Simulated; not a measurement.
InSiNH5F at 2 levels of theory: results, times and hardware

InSiNH5F (SMILES N[SiH2][InH][F]) has 9 atoms, and is taken here as neutral and with spin multiplicity 3, which need not be its ground state. A run at the r²SCAN0/x2c-TZVPPall level (234 basis functions) needed 43 s, on 4 threads of an AMD EPYC 7B13 (Zen 3). Every run below took under a minute.

Neighbour distances include: In–Si 2.55 Å, In–F 1.99 Å, Si–N 1.71 Å, In–H 1.71 Å. Single points, run with an electronic-structure code. Settings: unrestricted. Each one ran with 4 threads of an AMD EPYC 7B13 (Zen 3).

Method   Basis                         Energy (hartree)  Dipole (D)  Wall time  Notes
B3LYP5   STO-3G (51 functions)         −6125.93577       2.40        2.9 s      also forces
r²SCAN0  x2c-TZVPPall (234 functions)  −6328.73021       –           43 s

No ratio is drawn from the two times, since the runs differ in settings.

The r²SCAN0/x2c-TZVPPall run was launched with:
    dft run in.yaml --threads 4 --pin off --events-out ev --progress --plain --max-ram 10444MiB

Each time is the wall time of a single run on a shared host, where other jobs can slow it. The program was a development build of December 2026, and later builds may differ in speed. Unless noted, its times include a search for a lower state from other starts. Results belong to these settings; their convergence is not shown here.
